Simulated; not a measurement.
# Timings for Ti3S4: PBE, MP2 and more

Ti3S4 has 7 atoms, and is taken here as neutral and with spin multiplicity 1. A run at the MP2/def2-TZVP level (283 basis functions) needed 1.8 min, on 4 threads of an Arm Neoverse V2, building on an earlier run.

Neighbour distances: Ti–Ti 2.35 to 2.69 Å, Ti–S 2.23 to 2.59 Å, S–S 2.15 Å. Single points, run with an electronic-structure code. Settings: no search from other starts. Each run used 4 threads of an Arm Neoverse V2.

| Method | Basis | Energy (hartree) | Correlation energy (hartree) | HOMO–LUMO gap (eV) | Dipole (D) | Wall time | Notes |
| --- | --- | --- | --- | --- | --- | --- | --- |
| PBE-D4 | def2-TZVP (283 functions) | −4140.17533 | – | 0.40 | 3.41 | 10 s | started from an earlier run; also forces |
| revPBE-D4 | def2-TZVP (283 functions) | −4140.93113 | – | 0.45 | – | 9.0 s | started from an earlier run |
| r²SCAN-D4 | def2-TZVP (283 functions) | −4141.27873 | – | 0.69 | – | 22 s | started from an earlier run |
| HF | STO-3G (90 functions) | −4092.20989 | – | 7.07 | – | 2.0 s |  |
| B3LYP-D4 | def2-TZVP (283 functions) | −4141.55158 | – | 1.86 | – | 26 s | started from an earlier run |
| PBE0-D4 | def2-TZVP (283 functions) | −4140.28520 | – | 2.24 | – | 19 s | started from an earlier run |
| r²SCAN0-D4 | def2-TZVP (283 functions) | −4141.12338 | – | 2.45 | – | 37 s | started from an earlier run |
| MP2 | def2-TZVP (283 functions) | −4137.24478 | −1.74304 | – | – | 1.8 min | 35 frozen orbitals; started from an earlier run |

No ratio to PBE-D4/def2-TZVP is drawn for the higher levels, since the runs differ in settings.

The MP2/def2-TZVP run was launched with `dft run in.yaml --threads 4 --pin off --events-out ev --progress --plain --max-ram 4787MiB`.

Each time is the wall time of a single run on a host shared with other jobs, which makes it rough. The times of the program are those of a development build of December 2026. Results belong to these settings; their convergence is not shown here.
